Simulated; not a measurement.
# The cost of calculations on Ga48N47Se

The system is a supercell of composition Ga48N47Se with a charge of +1 per cell. A run at the HSE06 level (96 atoms, 1×1×1 shifted k mesh) took 27 s, on one NVIDIA H100 GPU and 4 threads of an AMD EPYC 7R13 (Zen 3), building on an earlier run. Every run below took under a minute.

Cell: 96 atoms, edges of 11.150, 11.150 and 10.487 Å, angles of 90°, 90° and 120°, 11.76 Å³ per atom. Single points with forces, run with an electronic-structure code. Settings: no spin polarisation. Each one ran with one NVIDIA H100 GPU and 4 threads of an AMD EPYC 7R13 (Zen 3).

| Method | Basis | k mesh | Gap (eV) | Largest force (eV/Å) | Wall time | Notes |
| --- | --- | --- | --- | --- | --- | --- |
| PBE | PAW (an earlier set), 420 eV | 2×2×2 shifted | 2.62 | 0.016 | 9.4 s | started from an earlier run; also populations and analysis of states |
| r²SCAN | PAW (an earlier set), 500 eV | 1×1×1 shifted | 3.61 | 0.073 | 4.3 s |  |
| HSE06 | PAW (an earlier set), 420 eV | 1×1×1 shifted | 4.44 | 0.105 | 27 s | started from an earlier run; also populations and analysis of states |

No ratio to PBE is drawn for r²SCAN or HSE06, since the runs differ in settings.

Each time is the wall time of a single run on a shared host, where other jobs can slow it. Other jobs may have used the GPU too. The program was a development build of December 2026, and later builds may differ in speed. Gaps lie between the cell's highest filled and lowest empty level on the k mesh. The results hold for the settings shown, and need not be converged.
